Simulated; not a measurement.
# C128P at 3 levels of theory: results, times and hardware

The system is a supercell of composition C128P with a charge of −1 per cell. A run at the HSE06 level (129 atoms, 1×1×1 shifted k mesh) took 21 s, on one NVIDIA H100 GPU and 4 threads of an AMD EPYC 7R13 (Zen 3), building on an earlier run. Every run below took under a minute.

Cell: 129 atoms, edges of 10.102 Å, angles of 60°, 5.65 Å³ per atom. Single points with forces, run with an electronic-structure code. Settings: no spin polarisation. Each one ran with one NVIDIA H100 GPU and 4 threads of an AMD EPYC 7R13 (Zen 3).

| Method | Basis | k mesh | Gap (eV) | Largest force (eV/Å) | Wall time | Notes |
| --- | --- | --- | --- | --- | --- | --- |
| PBE | PAW (an earlier set), 420 eV | 2×2×2 shifted | 1.41 | 0.319 | 8.8 s | started from an earlier run; also populations and analysis of states |
| r²SCAN | PAW (an earlier set), 500 eV | 2×2×2 shifted | 1.63 | 0.972 | 6.7 s |  |
| HSE06 | PAW (an earlier set), 420 eV | 1×1×1 shifted | 2.75 | 0.740 | 21 s | started from an earlier run; also populations and analysis of states |

No ratio to PBE is drawn for r²SCAN or HSE06, since the runs differ in settings.

Times are wall-clock times, each measured once on a shared host, where other jobs can slow it. Other jobs may have used the GPU too. The program was a development build of December 2026, and later builds may differ in speed. Gaps lie between the cell's highest filled and lowest empty level on the k mesh. The 1×1×1 mesh is coarse, and a denser one would cost more. Results belong to these settings; their convergence is not shown here.
